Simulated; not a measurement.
# Sn2Si8H18: results and run times by method

Sn2Si8H18 has 28 atoms, and is taken here with a charge of +1 and with spin multiplicity 2. A run at the PBE0-D4/def2-SVP level (286 basis functions) finished in 51 s, on 4 threads of an Arm Neoverse V2. Every run below took under a minute.

Neighbour distances include: Sn–Sn 2.78 Å, Sn–Si 2.57 to 2.58 Å, Si–Si 2.35 Å, Sn–H 1.72 Å. Single points, run with an electronic-structure code. Settings: def2-SVP (286 functions); unrestricted; no search from other starts; core potential. Hardware for each run: 4 threads of an Arm Neoverse V2.

| Method | Energy (hartree) | Wall time | Notes |
| --- | --- | --- | --- |
| PBE-D4 | −2753.19296 | 19 s | started from an earlier run |
| PBE0-D4 | −2753.45255 | 51 s |  |

No ratio is drawn from the two times, since the runs differ in settings.

The PBE0-D4 run was launched with `dft run in.yaml --threads 4 --pin off --events-out ev --progress --plain --max-ram 6963MiB`.

Each time is the wall time of a single run on a shared host, where other jobs can slow it. The times of the program are those of a development build of December 2026. Results belong to these settings; their convergence is not shown here.
